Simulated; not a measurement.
# Timings for C2H6NNa: HF and r²SCAN

C2H6NNa (SMILES [CH2+][CH][Na-][NH3+]) has 10 atoms, and is taken here with a charge of +1 and with spin multiplicity 2. A run at the r²SCAN-D4/def2-SVP level (87 basis functions) needed 5.4 s, on 2 threads of an Intel Xeon at 2.5 GHz (Skylake/Cascade Lake).

Neighbour distances include: Na–N 2.42 Å, Na–C 2.53 Å, C–C 1.29 Å, N–H 1.02 Å. Single points, run with an electronic-structure code. Settings: unrestricted. Each one ran with 2 threads of an Intel Xeon at 2.5 GHz (Skylake/Cascade Lake).
- r²SCAN-D4 (def2-SVP, 87 functions; no search from other starts): 5.4 s; energy −296.33145 hartree
- HF (STO-3G, 30 functions): 0.67 s; energy −291.74294 hartree

No ratio is drawn from the two times, since the runs differ in settings. ⟨S²⟩ of the unrestricted determinant reaches 1.07, against 0.75 for a pure spin state.

The r²SCAN-D4/def2-SVP run was launched with `dft run input.yaml --threads 2 --pin off --max-ram 4350MiB --events-out events.jsonl --progress --plain --runs-dir runs`.

Each time is the wall time of a single run on a host shared with other jobs, which makes it rough. The program was a development build of December 2026, and later builds may differ in speed. Unless noted, its times include a search for a lower state from other starts. The results hold for the settings shown, and need not be converged.
